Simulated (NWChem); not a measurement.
# B2PH5Cl at 4 levels of theory: results, times and hardware

B2PH5Cl (SMILES B[BH-](P)Cl) has 9 atoms, and is taken here with a charge of −1 and with spin multiplicity 1. A run at the MP2/6-31G level (54 basis functions) finished in 19 s in NWChem, on 1 thread of an Intel Xeon Platinum 8488C (Sapphire Rapids). Every run below took under a minute.

Neighbour distances include: B–Cl 1.90 Å, B–P 2.04 Å, B–B 1.66 Å, P–H 1.39 Å. Single points with forces, computed with NWChem 7.3.0. Each run used 1 thread of an Intel Xeon Platinum 8488C (Sapphire Rapids).

| Method | Basis | Energy (hartree) | Correlation energy (hartree) | HOMO–LUMO gap (eV) | Wall time | Notes |
| --- | --- | --- | --- | --- | --- | --- |
| HF | def2-SVP (89 functions) | −852.25032 | – | – | 15 s |  |
| B3LYP | 6-31+G* (90 functions) | −854.32175 | – | – | 32 s |  |
| PBE0 | def2-SVP (89 functions) | −853.65741 | – | 4.81 | 41 s |  |
| MP2 | 6-31G (54 functions) | −852.64386 | −0.21446 | – | 19 s | 12 frozen orbitals |

No ratio to HF/def2-SVP is drawn for B3LYP/6-31+G*, PBE0/def2-SVP or MP2/6-31G, since the runs differ in settings.

The MP2/6-31G run was launched with `nwchem b2clh5p.nw > b2clh5p.out`.

Times are wall-clock times, each measured once on a host shared with other jobs, which makes it rough. Results belong to these settings; their convergence is not shown here.
